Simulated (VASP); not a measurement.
# Timings for KPrO2: PBE and r²SCAN

The system is a crystal of composition KPrO2. A run at the r²SCAN level (4 atoms, 6×6×6 k mesh) took 62 min in VASP, with 1 MPI rank on an AMD EPYC (Zen 5).

Cell: 4 atoms, space group R-3m, edges of 6.562 Å, angles of 32.2°, 17.83 Å³ per atom. Single points with forces, stress and populations, run with VASP 6.6.1. Settings: spin-polarised.

| Method | Basis | k mesh | Gap (eV) | Pressure (GPa) | Largest force (eV/Å) | Net moment (μB) | Wall time | Hardware | Notes |
| --- | --- | --- | --- | --- | --- | --- | --- | --- | --- |
| PBE | PAW (K_sv, O, Pr), 520 eV | 11×11×11 | none | 0.3 | 0.004 | 2.00 | 29 min | 4 MPI ranks, Intel Xeon Platinum 8375C (Ice Lake) | also field gradients |
| r²SCAN | PAW (K_sv, O, Pr), 800 eV | 6×6×6 | – | −1.6 | 0.054 | 1.30 | 62 min | 1 MPI rank, AMD EPYC (Zen 5) | total moment held |

No ratio is drawn from the two times, since the runs differ in hardware and settings. The time of r²SCAN includes a first step with PBE, which took 20 min.

Each step of the r²SCAN run was launched with `mpirun -np 1 vasp_std > vasp.out`.

Times are wall-clock times, each measured once on a shared host, where other jobs can slow it. Some runs may not have reached the lowest state. Results belong to these settings; their convergence is not shown here.
